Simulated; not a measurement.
# Ni3Sn: results and run times by method

The system is a crystal of composition Ni3Sn. A relaxation of cell and atoms at the r²SCAN level (8 atoms, 8×8×8 k mesh) needed 10 min, on 2 threads of an Intel Xeon at 2.5 GHz (Skylake/Cascade Lake).

Starting cell: 8 atoms, space group Pmmn, edges of 4.225, 5.278 and 4.497 Å, angles of 90°, 12.54 Å³ per atom. Relaxations of cell and atoms, run with an electronic-structure code. Settings: an 8×8×8 k mesh; no spin polarisation. Each one ran with 2 threads of an Intel Xeon at 2.5 GHz (Skylake/Cascade Lake).

| Method | Basis | Relaxed volume (Å³/atom) | Gap (eV) | Wall time |
| --- | --- | --- | --- | --- |
| LDA | PAW, 420 eV | 12.03 | none | 6.2 min |
| PBE | PAW, 420 eV | 13.01 | none | 5.0 min |
| r²SCAN | PAW, 500 eV | 12.53 | none | 10 min |

No ratio to PBE is drawn for r²SCAN, since the runs differ in settings.

The r²SCAN run was launched with `dft run input.yaml --threads 2 --pin off --max-ram 5120MiB --backend cpu --events-out ev --progress --plain --runs-dir out`.

Each time is the wall time of a single run on a host shared with other jobs, which makes it rough. The program was a development build of December 2026, and later builds may differ in speed. Results belong to these settings; their convergence is not shown here.
